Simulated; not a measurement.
# The cost of calculations on AgCuIn2Sn2S8

The system is a crystal of composition AgCuIn2Sn2S8. A run at the r²SCAN level (14 atoms, 5×5×5 k mesh) needed 2.5 min, on 1 thread of an AMD EPYC 7R13 (Zen 3). Every run below took under five minutes.

Cell: 14 atoms, space group Imm2, edges of 7.609 Å, angles of 120°, 119.8° and 90.2°, 22.28 Å³ per atom. Single points with forces, stress, populations and field gradients, run with an electronic-structure code. Settings: a 5×5×5 k mesh; no spin polarisation. Each run used 1 thread of an AMD EPYC 7R13 (Zen 3).
- PBE (plane waves to 420 eV with PAW): 89 s; gap 0.37 eV, pressure 0.2 GPa, largest force 0.108 eV/Å
- r²SCAN (plane waves to 500 eV with PAW): 2.5 min; gap 0.62 eV, pressure −2.0 GPa, largest force 0.203 eV/Å

No ratio is drawn from the two times, since the runs differ in settings.

The r²SCAN run was launched with `dft run input.yaml --threads 1 --pin off --max-ram 2560MiB --backend cpu --events-out ev --progress --plain --runs-dir out`.

Each time is the wall time of a single run on a shared host, where other jobs can slow it. The times of the program are those of a development build of December 2026. Gaps are read on the k mesh, which can miss the band edges. Results belong to these settings; their convergence is not shown here.
